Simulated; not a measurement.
# The cost of calculations on C2H5BSi

C2H5BSi has 9 atoms, and is taken here as neutral and with spin multiplicity 1. A run at the CCSD(T)/def2-TZVPP level (205 basis functions) finished in 63 s, on 2 threads of an Arm Neoverse V2.

Neighbour distances include: Si–C 1.82 Å, B–Si 2.27 Å, C–C 1.34 Å, B–C 1.56 Å. Single points, computed with an electronic-structure code. Settings: def2-TZVPP (205 functions). Each run used 2 threads of an Arm Neoverse V2.

| Method | Energy (hartree) | Correlation energy (hartree) | HOMO–LUMO gap (eV) | Wall time | Notes |
| --- | --- | --- | --- | --- | --- |
| PBE-D4 | −393.21497 | – | – | 2.4 s |  |
| r²SCAN-D4 | −393.41081 | – | – | 5.5 s |  |
| B3LYP-D4 | −393.54865 | – | – | 3.1 s |  |
| PBE0-D4 | −393.25305 | – | 3.63 | 3.2 s |  |
| ωB97M-V | −393.42933 | – | – | 9.5 s |  |
| CCSD(T) | −392.80776 | −0.61276 | – | 63 s | 8 frozen orbitals |

At the same numerical settings on the same kind of machine, r²SCAN-D4 took about 2.3 times as long as PBE-D4, ωB97M-V about 4.0 times and CCSD(T) about 27 times.

The CCSD(T) run was launched with `dft run in.yaml --threads 2 --pin off --events-out ev --progress --plain --max-ram 4352MiB`.

Times are wall-clock times, each measured once on a host shared with other jobs, which makes it rough. The program was a development build of December 2026, and later builds may differ in speed. Unless noted, its times include a search for a lower state from other starts. Results belong to these settings; their convergence is not shown here.
